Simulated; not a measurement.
# The cost of calculations on C4HClN2S

C4HClN2S (SMILES N#Cc1cc(Cl)sn1) has 9 atoms, and is taken here as neutral and with spin multiplicity 1. A run at the CCSD(T)/def2-SVP level (125 basis functions) took 23 s, on 2 threads of an Intel Xeon. Every run below took under a minute.

Neighbour distances include: C–Cl 1.71 Å, N–S 1.66 Å, C–S 1.74 Å, C–N 1.17 to 1.34 Å. Single points, run with an electronic-structure code. Hardware for each run: 2 threads of an Intel Xeon.

| Method | Basis | Energy (hartree) | Correlation energy (hartree) | Wall time | Notes |
| --- | --- | --- | --- | --- | --- |
| MP2 | def2-TZVPP (284 functions) | −1119.41370 | −1.36641 | 16 s | 16 frozen orbitals |
| CCSD(T) | def2-SVP (125 functions) | −1118.61585 | −1.17399 | 23 s | 16 frozen orbitals |

No cost ratio is given, since the runs differ in settings.

Another geometry was used too. Neighbour distances include: C–Cl 1.70 Å, N–S 1.61 Å, C–S 1.74 Å, C–N 1.15 to 1.32 Å. Single point, computed with an electronic-structure code. Settings: def2-SVP (125 functions); no search from other starts. r²SCAN-D4 took 2.4 s on 2 threads of an Intel Xeon. Result: energy −1120.21090 hartree.

The CCSD(T)/def2-SVP run was launched with `dft run input.yaml --threads 2 --pin off --max-ram 4350MiB --events-out events.jsonl --progress --plain --runs-dir runs`.

Times are wall-clock times, each measured once on a shared host, where other jobs can slow it. The program was a development build of December 2026, and later builds may differ in speed. Unless noted, its times include a search for a lower state from other starts. The results hold for the settings shown, and need not be converged.
